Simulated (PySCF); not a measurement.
How long does PBE0 take for C7H10ClN?

C7H10ClN (SMILES CC1C=CN(C)C=C1Cl) has 19 atoms, and is taken here as neutral and with spin multiplicity 1. An NMR calculation at the PBE0/pcSseg-1 level (210 basis functions) needed 33 s in PySCF, on 1 thread of an Arm Neoverse V1.

Neighbour distances: C–Cl 1.74 Å, C–N 1.38 to 1.44 Å, C–C 1.34 to 1.53 Å, C–H 1.09 to 1.11 Å. NMR calculation, run with PySCF 2.14.0 (with in-house routines). Settings: pcSseg-1 (210 functions); density fitting. PBE0 took 33 s on 1 thread of an Arm Neoverse V1. Result: mean C shielding 98.0 ppm, mean H shielding 28.25 ppm, HOMO–LUMO gap 5.29 eV.

The geometry is the same as above. Single point, computed with PySCF 2.14.0 (with in-house routines). Settings: ma-def2-SVP (216 functions); density fitting; continuum solvent, dichloromethane. ωB97X-D3(BJ) took 19 s on 1 thread of an Arm Neoverse V1. Result: energy −787.49864 hartree, HOMO–LUMO gap 9.32 eV, dipole 3.95 D.

Times are wall-clock times, each measured once on a shared host, where other jobs can slow it. The results hold for the settings shown, and need not be converged.
